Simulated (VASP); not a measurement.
# Timings for YbFe: PBE and r²SCAN

The system is a crystal of composition YbFe. A run at the r²SCAN level (2 atoms, 7×7×7 k mesh) finished in 2.2 min in VASP, with 1 MPI rank on an Intel Xeon Platinum 8488C (Sapphire Rapids).

Starting cell: 2 atoms, space group P4/mmm, edges of 3.364, 3.364 and 3.470 Å, angles of 90°, 19.64 Å³ per atom. Relaxation of cell and atoms, computed with VASP 6.6.1. Further output: populations. Settings: plane waves to 600 eV with PAW (Fe, Yb); a 6×6×6 k mesh; spin-polarised. PBE took 16 min with 1 MPI rank on an Intel Xeon Platinum 8488C (Sapphire Rapids). Result: relaxed volume 19.42 Å³/atom, no gap, net moment 2.45 μB.

Another cell: 2 atoms, space group Pm-3m, edges of 3.271 Å, angles of 90°, 17.50 Å³ per atom. Single point with fields on a grid, computed with VASP 6.6.1. Settings: plane waves to 800 eV with PAW (Fe, Yb); a 7×7×7 k mesh; no spin polarisation. r²SCAN took 2.2 min with 1 MPI rank on an Intel Xeon Platinum 8488C (Sapphire Rapids). Result: no gap, pressure −1.9 GPa.

The time of r²SCAN includes a first step with PBE, which took 51 s. A busy host probably lengthened the run of r²SCAN.

Each step of the r²SCAN run was launched with `mpirun -np 1 vasp_std > vasp.out`.

Each time is the wall time of a single run on a shared host, where other jobs can slow it. Results belong to these settings; their convergence is not shown here.
